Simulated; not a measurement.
# What HF and r²SCAN cost for C5H6BCl

C5H6BCl (SMILES CC1=CC=C(Cl)B1) has 13 atoms, and is taken here as neutral and with spin multiplicity 1. A run at the r²SCAN-D4/def2-SVP level (132 basis functions) finished in 2.1 s, on 2 threads of an Intel Xeon 6975P-C (Granite Rapids). Every run below took under ten seconds.

Neighbour distances include: C–Cl 1.72 Å, C–C 1.34 to 1.49 Å, B–C 1.58 Å, C–H 1.08 to 1.09 Å. Single points, computed with an electronic-structure code. Each run used 2 threads of an Intel Xeon 6975P-C (Granite Rapids).
- r²SCAN-D4 (def2-SVP, 132 functions; no search from other starts): 2.1 s; energy −678.65889 hartree, HOMO–LUMO gap 1.44 eV
- HF (STO-3G, 45 functions): 0.24 s; energy −669.40787 hartree

No cost ratio is given, since the runs differ in settings.

The r²SCAN-D4/def2-SVP run was launched with `dft run input.yaml --threads 2 --pin off --max-ram 5220MiB --events-out events.jsonl --progress --plain --runs-dir runs`.

Times are wall-clock times, each measured once on a host shared with other jobs, which makes it rough. The program was a development build of December 2026, and later builds may differ in speed. Unless noted, its times include a search for a lower state from other starts. The results hold for the settings shown, and need not be converged.
